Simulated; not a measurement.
# The cost of calculations on AlSi2NH8O

AlSi2NH8O has 13 atoms, and is taken here as neutral and with spin multiplicity 1. A geometry optimisation at the B3LYP/6-31G* level (103 basis functions) took 97 s, on 2 threads of an Arm Neoverse V1.

Neighbour distances at the start include: Si–Si 2.26 Å, Al–Si 2.89 Å, Si–O 1.69 Å, Al–O 1.82 Å. Geometry optimisations, computed with an electronic-structure code.
- PBE-D4 (def2-SVP, 122 functions): 50 s on 4 threads of an Arm Neoverse V1; energy −955.36397 hartree, dipole 1.59 D
- HF (6-31G, 73 functions; no search from other starts): 30 s on 1 thread of an Intel Xeon 6975P-C (Granite Rapids); energy −953.67611 hartree, dipole 0.72 D
- B3LYP (6-31G*, 103 functions): 97 s on 2 threads of an Arm Neoverse V1; energy −956.32839 hartree, dipole 1.59 D

No ratio to PBE-D4/def2-SVP is drawn for B3LYP/6-31G*, since the runs differ in hardware and settings.

The B3LYP/6-31G* run was launched with `dft run input.yaml --threads 2 --pin off --max-ram 3072MiB --backend cpu --events-out ev --progress --plain --runs-dir out`.

Times are wall-clock times, each measured once on a host shared with other jobs, which makes it rough. The program was a development build of December 2026, and later builds may differ in speed. Unless noted, its times include a search for a lower state from other starts. The results hold for the settings shown, and need not be converged.
